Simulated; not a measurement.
CH4BeSe at 2 levels of theory: results, times and hardware

CH4BeSe (SMILES [CH3][Be][SeH]) has 7 atoms, and is taken here as neutral and with spin multiplicity 3, which need not be its ground state. A run at the PBE0/def2-TZVPD level (152 basis functions) finished in 5.7 s, on 2 threads of an Intel Xeon Platinum 8488C (Sapphire Rapids). Every run below took under ten seconds.

Neighbour distances: Be–Se 2.05 Å, Be–C 1.67 Å, Se–H 1.47 Å, C–H 1.09 to 1.10 Å. Single point, run with an electronic-structure code. Settings: def2-TZVPD (152 functions); unrestricted. PBE0 took 5.7 s on 2 threads of an Intel Xeon Platinum 8488C (Sapphire Rapids). Result: energy −2456.33173 hartree.

Another geometry was used too. Neighbour distances: Be–Se 2.01 Å, Be–C 1.72 Å, Se–H 1.42 Å, C–H 1.09 Å. Single point, computed with an electronic-structure code. Settings: def2-SVP (75 functions); unrestricted; no search from other starts. r²SCAN-D4 took 1.4 s on 2 threads of an Intel Xeon Platinum 8488C (Sapphire Rapids). Result: energy −2456.29831 hartree.

The PBE0/def2-TZVPD run was launched with:
    dft run input.yaml --threads 2 --pin off --max-ram 4350MiB --events-out events.jsonl --progress --plain --runs-dir runs

Times are wall-clock times, each measured once on a shared host, where other jobs can slow it. The program was a development build of December 2026, and later builds may differ in speed. Unless noted, its times include a search for a lower state from other starts. Results belong to these settings; their convergence is not shown here.
